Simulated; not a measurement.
# C3H5Ga: results and run times by method

C3H5Ga has 9 atoms, and is taken here with a charge of +1 and with spin multiplicity 2. A run at the MP2/def2-SVP level (99 basis functions) took 7.5 s, on 1 thread of an Arm Neoverse V1. Every run below took under ten seconds.

Neighbour distances: Ga–C 1.84 to 2.21 Å, C–C 1.23 Å, Ga–H 1.53 Å, C–H 1.08 to 1.10 Å. Single points, computed with an electronic-structure code. Settings: def2-SVP (99 functions); unrestricted. Hardware for each run: 1 thread of an Arm Neoverse V1.
- PBE: 5.1 s; energy −2040.97960 hartree
- HF: 8.7 s; energy −2039.05747 hartree
- B3LYP: 6.6 s; energy −2041.48698 hartree
- MP2 (12 frozen orbitals): 7.5 s; energy −2039.62786 hartree, correlation energy −0.57038 hartree

No ratio to PBE is drawn for B3LYP or MP2, because of searches for a lower state.

The MP2 run was launched with `dft run run.yaml --threads 1 --pin off --max-ram 3480MiB --events-out events.jsonl --progress --plain --runs-dir runs`.

Each time is the wall time of a single run on a host shared with other jobs, which makes it rough. The times of the program are those of a development build of December 2026. Unless noted, its times include a search for a lower state from other starts. The results hold for the settings shown, and need not be converged.
